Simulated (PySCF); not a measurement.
The cost of calculations on C9H15B

C9H15B (SMILES C1B2CC3CC1CC(C2)C3) has 25 atoms, and is taken here as neutral and with spin multiplicity 1. An NMR calculation at the PBE0/pcSseg-1 level (245 basis functions) finished in 68 s in PySCF, on 1 thread of an Arm Neoverse V1. Every run below took under five minutes.

Neighbour distances: C–C 1.53 to 1.57 Å, B–C 1.57 Å, C–H 1.10 Å. NMR calculations, run with PySCF 2.14.0 (with in-house routines). Settings: pcSseg-1 (245 functions); density fitting. Each one ran with 1 thread of an Arm Neoverse V1.

Method     Mean C shielding (ppm)  Mean H shielding (ppm)  HOMO–LUMO gap (eV)  Wall time  Notes
CAM-B3LYP  139.2                   29.62                   9.61                87 s
PBE0       140.5                   29.46                   7.13                68 s       also field gradients

No ratio is drawn from the two times, since the runs differ in settings.

Each time is the wall time of a single run on a shared host, where other jobs can slow it. The results hold for the settings shown, and need not be converged.
